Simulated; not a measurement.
# InH3OCl2: results and run times by method

InH3OCl2 has 7 atoms, and is taken here as neutral and with spin multiplicity 1. A run at the CCSD(T)/def2-TZVPP level (207 basis functions) finished in 79 s, on 4 threads of an Arm Neoverse V2. Every run below took under five minutes.

Neighbour distances: In–Cl 2.29 to 2.31 Å, In–O 1.96 Å, O–H 0.96 Å, H–H 0.75 Å. No bond of normal length joins InHOCl2 and H2, which come within 2.68 Å. The geometry need not be a minimum. Single points, computed with an electronic-structure code. Settings: core potential. Each run used 4 threads of an Arm Neoverse V2.

| Method | Basis | Energy (hartree) | Correlation energy (hartree) | HOMO–LUMO gap (eV) | Wall time | Notes |
| --- | --- | --- | --- | --- | --- | --- |
| BLYP-D4 | def2-TZVPP (207 functions) | −1187.66564 | – | – | 1.4 s |  |
| PBE-D4 | def2-TZVPP (207 functions) | −1187.26650 | – | – | 1.4 s |  |
| B97M-V | def2-TZVPP (207 functions) | −1187.46182 | – | – | 7.5 s |  |
| r²SCAN-D4 | def2-TZVPP (207 functions) | −1187.69717 | – | – | 3.3 s |  |
| B3LYP-D4 | def2-TZVPP (207 functions) | −1187.82923 | – | – | 1.9 s |  |
| PBE0-D4 | def2-TZVPP (207 functions) | −1187.33839 | – | 6.81 | 2.1 s |  |
| ωB97M-V | def2-TZVPP (207 functions) | −1187.59419 | – | – | 6.5 s |  |
| B2PLYP | def2-TZVPP (207 functions) | −1187.19839 | – | – | 3.4 s | 15 frozen orbitals |
| MP2 | def2-QZVPP (369 functions) | −1186.18808 | −1.17788 | – | 9.5 s | 15 frozen orbitals |
| RPA@PBE | def2-TZVPP (207 functions) | −1186.35175 | −1.43806 | – | 3.4 s | 15 frozen orbitals |
| CCSD(T) | def2-TZVPP (207 functions) | −1185.97124 | −0.99263 | – | 79 s | 15 frozen orbitals |

At the same numerical settings on the same kind of machine, B2PLYP/def2-TZVPP took about 2.4 times as long as PBE-D4/def2-TZVPP, RPA@PBE/def2-TZVPP about 2.4 times and CCSD(T)/def2-TZVPP about 56 times. No ratio to PBE-D4/def2-TZVPP is drawn for MP2/def2-QZVPP, since the runs differ in settings.

The CCSD(T)/def2-TZVPP run was launched with `dft run in.yaml --threads 4 --pin off --events-out ev --progress --plain --max-ram 9574MiB`.

Each time is the wall time of a single run on a shared host, where other jobs can slow it. The program was a development build of December 2026, and later builds may differ in speed. Unless noted, its times include a search for a lower state from other starts. The results hold for the settings shown, and need not be converged.
